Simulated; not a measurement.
Timings for CH11AlN2Si2: PBE, CCSD(T) and more

CH11AlN2Si2 has 17 atoms, and is taken here as neutral and with spin multiplicity 1. A run at the CCSD(T)/def2-TZVPP level (373 basis functions) took 6.0 s, on one NVIDIA H100 GPU and 4 threads of an AMD EPYC 7R13 (Zen 3). Every run below took under ten seconds.

Neighbour distances include: Si–N 1.73 Å, Al–N 1.76 to 1.81 Å, Al–C 1.94 Å, Si–H 1.49 Å. The geometry need not be a minimum. Single points, run with an electronic-structure code. Each one ran with one NVIDIA H100 GPU and 4 threads of an AMD EPYC 7R13 (Zen 3).

Method     Basis                       Energy (hartree)  Correlation energy (hartree)  HOMO–LUMO gap (eV)  Wall time  Notes
LDA        def2-TZVPP (373 functions)  −971.14736        –                             –                   1.6 s
PBE-D4     def2-TZVPP (373 functions)  −975.22691        –                             –                   1.8 s
B97M-V     def2-TZVPP (373 functions)  −975.64334        –                             –                   2.3 s
r²SCAN-D4  def2-TZVPP (373 functions)  −975.70015        –                             –                   1.8 s
B3LYP-D4   def2-TZVPP (373 functions)  −975.96636        –                             –                   1.8 s
PBE0-D4    def2-TZVPP (373 functions)  −975.33022        –                             7.03                1.7 s
ωB97M-V    def2-TZVPP (373 functions)  −975.72653        –                             –                   2.6 s
B2PLYP     def2-TZVPP (373 functions)  −975.37776        –                             –                   3.8 s      18 frozen orbitals
MP2        def2-QZVPP (711 functions)  −974.22601        −1.00374                      –                   3.8 s      18 frozen orbitals
RPA@PBE    def2-TZVPP (373 functions)  −974.74494        −1.63491                      –                   3.0 s      18 frozen orbitals
CCSD(T)    def2-TZVPP (373 functions)  −974.23381        −1.04544                      –                   6.0 s      18 frozen orbitals

No ratio to PBE-D4/def2-TZVPP is drawn for the higher levels, because of different settings or a GPU on a shared host.

The CCSD(T)/def2-TZVPP run was launched with:
    dft run in.yaml --threads 4 --pin off --events-out ev --progress --plain --max-ram 63488MiB --backend cuda --devices 0, --max-vram 37GiB

Times are wall-clock times, each measured once on a shared host, where other jobs can slow it. Other jobs may have used the GPU too. The times of the program are those of a development build of December 2026. Unless noted, its times include a search for a lower state from other starts. Results belong to these settings; their convergence is not shown here.
